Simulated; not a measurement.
AlBH3SO: results and run times by method

AlBH3SO has 7 atoms, and is taken here with a charge of −1 and with spin multiplicity 1. A run at the CCSD(T)/def2-TZVPPD level (227 basis functions) needed 55 s, on 2 threads of an Intel Xeon Platinum 8488C (Sapphire Rapids). Every run below took under a minute.

Neighbour distances include: Al–S 2.35 Å, B–S 1.79 Å, Al–O 1.76 Å, Al–B 2.06 Å. Single points, computed with an electronic-structure code. Settings: def2-TZVPPD (227 functions). Hardware for each run: 2 threads of an Intel Xeon Platinum 8488C (Sapphire Rapids).

Method     Energy (hartree)  Correlation energy (hartree)  HOMO–LUMO gap (eV)  Wall time  Notes
PBE-D4     −742.27342        –                             –                   2.1 s
r²SCAN-D4  −742.59375        –                             –                   3.5 s
B3LYP-D4   −742.75580        –                             –                   3.0 s
PBE0-D4    −742.33208        –                             4.03                2.9 s
ωB97M-V    −742.62432        –                             –                   8.5 s
CCSD(T)    −741.59556        −0.67982                      –                   55 s       12 frozen orbitals

With matching settings and hardware, r²SCAN-D4 took about 1.7 times as long as PBE-D4, ωB97M-V about 4.1 times and CCSD(T) about 26 times.

The CCSD(T) run was launched with:
    dft run in.yaml --threads 2 --pin off --events-out ev --progress --plain --max-ram 4352MiB

Times are wall-clock times, each measured once on a host shared with other jobs, which makes it rough. The times of the program are those of a development build of December 2026. Unless noted, its times include a search for a lower state from other starts. Results belong to these settings; their convergence is not shown here.
